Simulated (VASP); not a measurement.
# Timings for MgMnGe: PBE, r²SCAN and more

The system is a crystal of composition MgMnGe. A run at the r²SCAN level (6 atoms, 10×10×6 k mesh) took 43 min in VASP, with 1 MPI rank on an Intel Xeon.

Cell: 6 atoms, space group P4/nmm, edges of 3.970, 3.970 and 6.552 Å, angles of 90°, 17.21 Å³ per atom. Single points with forces, stress and populations, run with VASP 6.6.1. Settings: spin-polarised.

| Method | Basis | k mesh | Gap (eV) | Pressure (GPa) | Largest force (eV/Å) | Net moment (μB) | Wall time | Hardware | Notes |
| --- | --- | --- | --- | --- | --- | --- | --- | --- | --- |
| PBE | PAW (Ge_d, Mg, Mn_pv), 520 eV | 8×8×5 | none | −4.2 | 0.769 | 4.68 | 3.1 min | 1 MPI rank, Intel Xeon 6975P-C (Granite Rapids) | also field gradients |
| PBEsol | PAW (Ge_d, Mg, Mn_pv), 520 eV | 10×10×6 | none | −7.7 | 1.032 | 4.62 | 9.4 min | 1 MPI rank, Intel Xeon |  |
| r²SCAN | PAW (Ge_d, Mg, Mn_pv), 660 eV | 10×10×6 | none | 0.8 | 0.142 | 6.92 | 43 min | 1 MPI rank, Intel Xeon |  |

No ratio to PBE is drawn for r²SCAN, since the runs differ in hardware and settings. The time of r²SCAN includes a first step with PBE, which took 13 min.

Each step of the r²SCAN run was launched with `mpirun -np 1 vasp_std > vasp.out`.

Times are wall-clock times, each measured once on a shared host, where other jobs can slow it. Results belong to these settings; their convergence is not shown here.
